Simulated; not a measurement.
# Ba2O: results and run times by method

Ba2O has 3 atoms, and is taken here as neutral and with spin multiplicity 1. A run at the CCSD(T)/def2-TZVPP level (111 basis functions) finished in 3.3 s, on 4 threads of an Arm Neoverse V1. Every run below took under ten seconds.

Neighbour distances: Ba–Ba 3.95 Å, Ba–O 2.17 Å. Single points, computed with an electronic-structure code. Settings: core potential. Each one ran with 4 threads of an Arm Neoverse V1.

| Method | Basis | Energy (hartree) | Correlation energy (hartree) | HOMO–LUMO gap (eV) | Wall time | Notes |
| --- | --- | --- | --- | --- | --- | --- |
| LDA | def2-TZVP (111 functions) | −125.64798 | – | 0.65 | 0.65 s | no search from other starts; started from an earlier run |
| PBE-D4 | def2-TZVP (111 functions) | −126.27534 | – | 0.63 | 1.2 s | no search from other starts; started from an earlier run |
| B97M-V | def2-TZVP (111 functions) | −126.30104 | – | 0.58 | 6.0 s | no search from other starts; started from an earlier run |
| r²SCAN-D4 | def2-TZVP (111 functions) | −126.28175 | – | 0.69 | 2.5 s | no search from other starts; started from an earlier run |
| HF | def2-TZVP (111 functions) | −125.17209 | – | 2.97 | 0.35 s | no search from other starts; started from an earlier run |
| PBE0-D4 | def2-TZVP (111 functions) | −126.21914 | – | 1.30 | 1.4 s | started from an earlier run |
| ωB97M-V | def2-TZVP (111 functions) | −126.12819 | – | 3.12 | 6.5 s | no search from other starts; started from an earlier run |
| PBE-QIDH | def2-TZVP (111 functions) | −126.05642 | – | – | 4.1 s | 1 frozen orbital; no search from other starts; started from an earlier run; also forces |
| MP2 | def2-TZVP (111 functions) | −125.77282 | −0.60073 | – | 0.55 s | 1 frozen orbital; no search from other starts; started from an earlier run |
| RPA@PBE | def2-TZVP (111 functions) | −126.06386 | −0.92872 | – | 2.5 s | 1 frozen orbital; no search from other starts; started from an earlier run |
| CCSD(T) | def2-TZVPP (111 functions) | −125.81399 | −0.64190 | – | 3.3 s | 1 frozen orbital; no search from other starts |

No ratio to PBE-D4/def2-TZVP is drawn for the higher levels, because of different settings or a start from an earlier run.

The CCSD(T)/def2-TZVPP run was launched with `dft run in.yaml --threads 4 --pin off --events-out ev --progress --plain --max-ram 3916MiB`.

Each time is the wall time of a single run on a shared host, where other jobs can slow it. The program was a development build of December 2026, and later builds may differ in speed. Unless noted, its times include a search for a lower state from other starts. The results hold for the settings shown, and need not be converged.
